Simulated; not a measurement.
# InGaSeS4 at 2 levels of theory: results, times and hardware

The system is a crystal of composition InGaSeS4. A run at the r²SCAN level (7 atoms, 6×8×6 k mesh) needed 2.4 min, on 1 thread of an Arm Neoverse V1. Every run below took under ten minutes.

Cell: 7 atoms, space group Pm, edges of 6.668, 3.663 and 7.225 Å, angles of 90°, 103.1° and 90°, 24.56 Å³ per atom. Single points with forces and stress, run with an electronic-structure code. Settings: a 6×8×6 k mesh; no spin polarisation. Hardware for each run: 1 thread of an Arm Neoverse V1.

| Method | Basis | Gap (eV) | Pressure (GPa) | Largest force (eV/Å) | Wall time | Notes |
| --- | --- | --- | --- | --- | --- | --- |
| PBE | PAW, 420 eV | none | 0.0 | 0.005 | 7.7 min | also bands on a path, DOS, Bader charges, populations and fields on a grid |
| r²SCAN | PAW, 500 eV | none | −1.8 | 0.280 | 2.4 min |  |

No ratio is drawn from the two times, since the runs differ in settings.

The r²SCAN run was launched with `dft run input.yaml --threads 1 --pin off --max-ram 2560MiB --backend cpu --events-out ev --progress --plain --runs-dir out`.

Each time is the wall time of a single run on a host shared with other jobs, which makes it rough. The times of the program are those of a development build of December 2026. The results hold for the settings shown, and need not be converged.
